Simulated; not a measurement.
The cost of calculations on Si71AsN96

The system is a supercell of composition Si71AsN96 with a charge of −1 per cell. A run at the HSE06 level (168 atoms, 1×1×1 k mesh) took 7.2 min, on 8 threads of an Arm Neoverse V2, building on an earlier run. Every run below took under ten minutes.

Cell: 168 atoms, edges of 13.273, 13.273 and 11.705 Å, angles of 90°, 90° and 120°, 10.63 Å³ per atom. Single points with forces, run with an electronic-structure code. Settings: no spin polarisation. Hardware for each run: 8 threads of an Arm Neoverse V2.

Method  Basis                         k mesh         Gap (eV)  Largest force (eV/Å)  Wall time  Notes
PBE     PAW (an earlier set), 420 eV  2×2×2 shifted  2.66      0.149                 6.4 min    started from an earlier run; also populations and analysis of states
r²SCAN  PAW (an earlier set), 500 eV  1×1×1          2.93      0.449                 39 s
HSE06   PAW (an earlier set), 420 eV  1×1×1          3.55      0.604                 7.2 min    started from an earlier run; also populations and analysis of states

No ratio to PBE is drawn for r²SCAN or HSE06, since the runs differ in settings.

The HSE06 run was launched with:
    dft run input.yaml --threads 8 --pin off --max-ram 19783MiB --backend cpu --events-out ev --progress --plain --runs-dir out

Each time is the wall time of a single run on a host shared with other jobs, which makes it rough. The times of the program are those of a development build of December 2026. Gaps lie between the cell's highest filled and lowest empty level on the k mesh. The results hold for the settings shown, and need not be converged.
